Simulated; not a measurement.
# What PBE and PBE0 cost for HfH4O4

HfH4O4 has 9 atoms, and is taken here with a charge of −1 and with spin multiplicity 2. A run at the PBE0-D4/def2-TZVPD level (239 basis functions) needed 17 s, on 4 threads of an Arm Neoverse V2, building on an earlier run. Every run below took under a minute.

Neighbour distances: Hf–O 1.93 Å, O–H 0.95 Å. Single points, computed with an electronic-structure code. Settings: def2-TZVPD (239 functions); unrestricted; no search from other starts; core potential; started from an earlier run. Each one ran with 4 threads of an Arm Neoverse V2.

| Method | Energy (hartree) | Wall time |
| --- | --- | --- |
| PBE-D4 | −351.42674 | 13 s |
| r²SCAN-D4 | −351.59054 | 28 s |
| PBE0-D4 | −351.37808 | 17 s |

No ratio to PBE-D4 is drawn for r²SCAN-D4 or PBE0-D4, because of a start from an earlier run. The highest filled level lies above zero in at least one run, where the extra charge is then held only by the finite basis.

The PBE0-D4 run was launched with `dft run in.yaml --threads 4 --pin off --events-out ev --progress --plain --max-ram 3916MiB`.

Times are wall-clock times, each measured once on a shared host, where other jobs can slow it. The program was a development build of December 2026, and later builds may differ in speed. The results hold for the settings shown, and need not be converged.
